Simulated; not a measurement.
# What LDA and r²SCAN cost for RbHoTe2

The system is a crystal of composition RbHoTe2. A run at the r²SCAN level (4 atoms, 5×5×5 k mesh) needed 66 s, on 4 threads of an Arm Neoverse N1. Every run below took under five minutes.

Cell: 4 atoms, space group R-3m, edges of 8.705 Å, angles of 30.4°, 37.51 Å³ per atom. Single points with forces, stress and populations, computed with an electronic-structure code. Settings: a 5×5×5 k mesh; spin-polarised.
- LDA+U (plane waves to 420 eV with PAW; U = 4 eV on Ho; also fields on a grid): 58 s on 4 threads of an Arm Neoverse V1; gap 0.03 eV, pressure −2.8 GPa, net moment 3.96 μB
- r²SCAN (plane waves to 500 eV with PAW): 66 s on 4 threads of an Arm Neoverse N1; gap 0.42 eV, pressure −0.2 GPa, net moment 4.00 μB

No cost ratio is given, since the runs differ in hardware and settings.

The r²SCAN run was launched with `dft run input.yaml --threads 4 --pin off --max-ram 6144MiB --backend cpu --events-out ev --progress --plain --runs-dir out`.

Each time is the wall time of a single run on a host shared with other jobs, which makes it rough. The program was a development build of December 2026, and later builds may differ in speed. With spin, its times can include a search for a lower state. Gaps are read on the k mesh, which can miss the band edges. Some runs may not have reached the lowest state. Results belong to these settings; their convergence is not shown here.
